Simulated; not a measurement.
Timings for C2SeSn: r²SCAN, CCSD(T) and more

C2SeSn (SMILES [Se]=C=[C]=[Sn]) has 4 atoms, and is taken here as neutral and with spin multiplicity 3, which need not be its ground state. A run at the CCSD(T)/def2-TZVPP level (160 basis functions) took 1.8 min, on 2 threads of an Arm Neoverse V2.

Neighbour distances: Sn–C 2.12 Å, C–Se 1.77 Å, C–C 1.24 Å. Single points, computed with an electronic-structure code. Settings: unrestricted. Each one ran with 2 threads of an Arm Neoverse V2.

Method     Basis                    Energy (hartree)  Wall time  Notes
r²SCAN-D4  def2-SVP (86 functions)  −2691.63326       50 s       no search from other starts; core potential
HF         STO-3G (55 functions)    −8411.54039       49 s

No ratio is drawn from the two times, since the runs differ in settings. ⟨S²⟩ of the unrestricted determinant reaches 2.24, against 2.00 for a pure spin state.

Another geometry was used too. Neighbour distances: Sn–C 2.13 Å, C–Se 1.75 Å, C–C 1.26 Å. Single point, run with an electronic-structure code. Settings: def2-TZVPP (160 functions); unrestricted; core potential. CCSD(T) (15 frozen orbitals) took 1.8 min on 2 threads of an Arm Neoverse V2. Result: energy −2689.73519 hartree, correlation energy −0.85463 hartree.

⟨S²⟩ of the unrestricted determinant reaches 2.16, against 2.00 for a pure spin state.

Another geometry was used too. Neighbour distances: Sn–C 1.97 Å, C–Se 1.72 Å, C–C 1.28 Å. Single point, run with an electronic-structure code. Settings: def2-TZVPD (187 functions); unrestricted; core potential. PBE0 took 73 s on 2 threads of an Arm Neoverse V2. Result: energy −2691.60669 hartree.

The CCSD(T)/def2-TZVPP run was launched with:
    dft run input.yaml --threads 2 --pin off --max-ram 4350MiB --events-out events.jsonl --progress --plain --runs-dir runs

Each time is the wall time of a single run on a host shared with other jobs, which makes it rough. The times of the program are those of a development build of December 2026. Unless noted, its times include a search for a lower state from other starts. Results belong to these settings; their convergence is not shown here.
